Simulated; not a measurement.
The cost of calculations on C7H6Se

C7H6Se (SMILES [Se]=Cc1ccccc1) has 14 atoms, and is taken here as neutral and with spin multiplicity 3, which need not be its ground state. A run at the CCSD(T)/def2-SVP level (160 basis functions) needed 5.6 min, on 4 threads of an Arm Neoverse V1. Every run below took under ten minutes.

Neighbour distances: C–Se 1.86 Å, C–C 1.39 to 1.42 Å, C–H 1.09 to 1.10 Å. Single points, computed with an electronic-structure code. Settings: unrestricted. Hardware for each run: 4 threads of an Arm Neoverse V1.

Method   Basis                       Energy (hartree)  Correlation energy (hartree)  Wall time  Notes
MP2      def2-TZVPP (349 functions)  −2669.75075       −1.27113                      1.8 min    16 frozen orbitals
CCSD(T)  def2-SVP (160 functions)    −2669.07203       −1.18002                      5.6 min    16 frozen orbitals

No cost ratio is given, since the runs differ in settings. ⟨S²⟩ of the unrestricted determinant reaches 2.62, against 2.00 for a pure spin state.

The CCSD(T)/def2-SVP run was launched with:
    dft run input.yaml --threads 4 --pin off --max-ram 7830MiB --events-out events.jsonl --progress --plain --runs-dir runs

Each time is the wall time of a single run on a shared host, where other jobs can slow it. The times of the program are those of a development build of December 2026. Unless noted, its times include a search for a lower state from other starts. Results belong to these settings; their convergence is not shown here.
